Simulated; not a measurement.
# CsF2 at 11 levels of theory: results, times and hardware

CsF2 has 3 atoms, and is taken here with a charge of −1 and with spin multiplicity 5, which need not be its ground state. A run at the CCSD(T)/def2-TZVPPD level (119 basis functions) finished in 26 s, on 4 threads of an Intel Xeon at 2.5 GHz, building on an earlier run. Every run below took under five minutes.

No bond of normal length joins Cs, F and F, which come within 3.98 Å. Single points, computed with an electronic-structure code. Settings: unrestricted; core potential; started from an earlier run. Hardware for each run: 4 threads of an Intel Xeon at 2.5 GHz.

| Method | Basis | Energy (hartree) | Correlation energy (hartree) | Wall time | Notes |
| --- | --- | --- | --- | --- | --- |
| PBE-D4 | def2-TZVPD (112 functions) | −219.48917 | – | 9.1 s | no search from other starts |
| revPBE-D4 | def2-TZVPD (112 functions) | −219.64767 | – | 8.0 s | no search from other starts |
| r²SCAN-D4 | def2-TZVPD (112 functions) | −219.60283 | – | 15 s | no search from other starts |
| HF | def2-TZVPD (112 functions) | −218.67204 | – | 4.4 s | no search from other starts |
| BHLYP-D4 | def2-TZVPD (112 functions) | −219.56689 | – | 12 s | no search from other starts |
| HSE06-D4 | def2-TZVPD (112 functions) | −219.48496 | – | 11 s | no search from other starts |
| PBE0-D4 | def2-TZVPD (112 functions) | −219.49467 | – | 1.8 min |  |
| B2PLYP | def2-TZVPD (112 functions) | −219.49118 | – | 13 s | 2 frozen orbitals; no search from other starts |
| MP2 | def2-TZVPD (112 functions) | −219.17568 | −0.50363 | 5.5 s | 2 frozen orbitals; no search from other starts |
| RPA@PBE | def2-TZVPD (112 functions) | −219.50370 | −0.85435 | 10 s | 2 frozen orbitals; no search from other starts |
| CCSD(T) | def2-TZVPPD (119 functions) | −219.26307 | −0.59100 | 26 s | 2 frozen orbitals; no search from other starts |

No ratio to PBE-D4/def2-TZVPD is drawn for the higher levels, because of different settings or a start from an earlier run. The highest filled level lies above zero in at least one run, where the extra charge is then held only by the finite basis.

The CCSD(T)/def2-TZVPPD run was launched with `dft run in.yaml --threads 4 --pin off --events-out ev --progress --plain --max-ram 3916MiB`.

Each time is the wall time of a single run on a shared host, where other jobs can slow it. The times of the program are those of a development build of December 2026. Unless noted, its times include a search for a lower state from other starts. The results hold for the settings shown, and need not be converged.
